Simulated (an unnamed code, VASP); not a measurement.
# How long does HSE06 take for KPF6?

The system is a periodic cell of composition KPF6. A run at the HSE06 level (8 atoms, 3×3×3 k mesh) needed 35 min in VASP, with 1 MPI rank on an Intel Xeon Platinum 8375C (Ice Lake).

Starting cell: 8 atoms, space group P-1, edges of 4.823 Å, angles of 97.7°, 13.60 Å³ per atom. Relaxation of cell and atoms, computed with the unnamed code. Settings: plane waves to 420 eV with PAW; a 6×6×6 k mesh; no spin polarisation; PBE-D3(BJ). Result: relaxed volume 13.62 Å³/atom, gap 7.21 eV.

Another cell: 8 atoms, space group R-3, edges of 4.823 Å, angles of 97.7°, 13.60 Å³ per atom. Single point with forces, stress and fields on a grid, run with VASP 6.6.1. Settings: plane waves to 520 eV with PAW (F, K_sv, P); a 3×3×3 k mesh; no spin polarisation. HSE06 took 35 min with 1 MPI rank on an Intel Xeon Platinum 8375C (Ice Lake). Result: gap 9.60 eV, pressure −3.4 GPa, largest force 0.797 eV/Å.

The forces show that the atoms are well away from equilibrium. The time of HSE06 includes a first step with PBE, which took 22 s.

Each step of the HSE06 run was launched with `mpirun -np 1 vasp_std > vasp.out`.

Times are wall-clock times, each measured once on a shared host, where other jobs can slow it. The unnamed code was a development build of December 2026. Gaps are read on the k mesh, which can miss the band edges. Results belong to these settings; their convergence is not shown here.
